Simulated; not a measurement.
# Timings for KBaGdWO6: PBEsol and r²SCAN

The system is a crystal of composition KBaGdWO6. A relaxation of cell and atoms at the r²SCAN level (10 atoms, 4×4×4 k mesh) finished in 26 s, on 8 threads of an Arm Neoverse V1. Every run below took under a minute.

Starting cell: 10 atoms, space group F-43m, edges of 6.040 Å, angles of 60°, 15.58 Å³ per atom. Relaxations of cell and atoms, computed with an electronic-structure code. Further output: populations. Settings: a 4×4×4 k mesh; spin-polarised. Each run used 8 threads of an Arm Neoverse V1.
- PBEsol (plane waves to 420 eV with PAW): 18 s; relaxed volume 14.65 Å³/atom, gap 2.48 eV, net moment 7.00 μB
- r²SCAN (plane waves to 500 eV with PAW): 26 s; relaxed volume 14.86 Å³/atom, gap 2.90 eV, net moment 7.00 μB

No ratio is drawn from the two times, since the runs differ in settings.

The r²SCAN run was launched with `dft run input.yaml --threads 8 --pin off --max-ram 14336MiB --backend cpu --events-out ev --progress --plain --runs-dir out`.

Times are wall-clock times, each measured once on a host shared with other jobs, which makes it rough. The times of the program are those of a development build of December 2026. With spin, its times can include a search for a lower state. Gaps are read on the k mesh, which can miss the band edges. Some runs may not have reached the lowest state. Results belong to these settings; their convergence is not shown here.
